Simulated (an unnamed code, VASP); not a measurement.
# PtNi19: results and run times by method

The system is a slab of composition PtNi19. A relaxation of the atoms at the r²SCAN+rVV10 level (20 atoms, 12×12×1 k mesh) finished in 34 min in the unnamed code, on 4 threads of an Intel Xeon at 2.7 GHz.

Starting cell: 20 atoms, edges of 4.905, 4.905 and 20.009 Å, angles of 90°, 90° and 120°. Relaxation of the atoms, computed with the unnamed code. Further output: populations and fields on a grid. Settings: plane waves to 500 eV with PAW (an earlier set); a 12×12×1 k mesh; spin-polarised. r²SCAN+rVV10 took 34 min on 4 threads of an Intel Xeon at 2.7 GHz. Result: no gap, net moment 15.43 μB.

Another structure of this composition: 20 atoms, edges of 4.843, 4.843 and 19.908 Å, angles of 90°, 90° and 120°. Single point with forces, stress and populations, computed with VASP 6.6.1. Settings: plane waves to 520 eV with PAW (Ni, Pt); a 6×6×1 k mesh; spin-polarised; LDA. Result: no gap, largest force 0.010 eV/Å, net moment 11.83 μB.

The r²SCAN+rVV10 run was launched with `dft run input.yaml --threads 4 --pin off --max-ram 12288MiB --backend cpu --events-out ev --progress --plain --runs-dir out`.

Times are wall-clock times, each measured once on a host shared with other jobs, which makes it rough. The unnamed code was a development build of December 2026, and later builds may differ in speed. With spin, its times can include a search for a lower state. Some runs may not have reached the lowest state. The results hold for the settings shown, and need not be converged.
